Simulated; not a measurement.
Timings for CCl2FGeNO: revPBE and PBE0-DH

CCl2FGeNO has 7 atoms, and is taken here with a charge of −1 and with spin multiplicity 2. A run at the PBE0-DH/x2c-TZVPPall level (256 basis functions) needed 3.4 min, on 2 threads of an AMD EPYC 7R13 (Zen 3). Every run below took under five minutes.

Neighbour distances include: Ge–Cl 2.11 Å, Ge–F 1.71 Å, Ge–N 1.79 Å, C–O 1.16 Å. Single points with forces, run with an electronic-structure code. Settings: x2c-TZVPPall (256 functions). Hardware for each run: 2 threads of an AMD EPYC 7R13 (Zen 3).

Method   Energy (hartree)  Wall time  Notes
revPBE   −3290.09298       12 s       restricted open-shell
PBE0-DH  −3289.44426       3.4 min    23 frozen orbitals; unrestricted

No cost ratio is given, since the runs differ in settings.

The PBE0-DH run was launched with:
    dft run in.yaml --threads 2 --pin off --events-out ev --progress --plain --max-ram 32768MiB --backend cpu

Times are wall-clock times, each measured once on a shared host, where other jobs can slow it. The program was a development build of December 2026, and later builds may differ in speed. Unless noted, its times include a search for a lower state from other starts. The results hold for the settings shown, and need not be converged.
